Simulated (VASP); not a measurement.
# Mg7S8: results and run times by method

The system is a supercell of composition Mg7S8. A run at the r²SCAN level (15 atoms, 1×1×1 k mesh) finished in 8.2 min in VASP, with 1 MPI rank on an Intel Xeon Platinum 8259CL (Cascade Lake).

Cell: 15 atoms, edges of 8.013 Å, angles of 60°, 24.26 Å³ per atom. Single point with forces and stress, run with VASP 6.6.1. Settings: plane waves to 580 eV with PAW (Mg, S); a 1×1×1 k mesh; no spin polarisation. r²SCAN took 8.2 min with 1 MPI rank on an Intel Xeon Platinum 8259CL (Cascade Lake). Result: no gap, pressure 3.5 GPa, largest force 0.013 eV/Å.

The time of r²SCAN includes a first step with PBE, which took 99 s.

Another structure of this composition: 15 atoms, edges of 7.399 Å, angles of 60°, 19.09 Å³ per atom. Single point with forces, stress and populations, run with VASP 6.6.1. Settings: plane waves to 520 eV with PAW (Mg, S); a 4×4×4 k mesh; spin-polarised. PBE took 13 min with 1 MPI rank on an AMD EPYC (Zen 3). Result: no gap, pressure −1.6 GPa, largest force 0.349 eV/Å.

Each step of the r²SCAN run was launched with `mpirun -np 1 vasp_gam > vasp.out`.

Each time is the wall time of a single run on a shared host, where other jobs can slow it. The 1×1×1 mesh is coarse, and a denser one would cost more. Results belong to these settings; their convergence is not shown here.
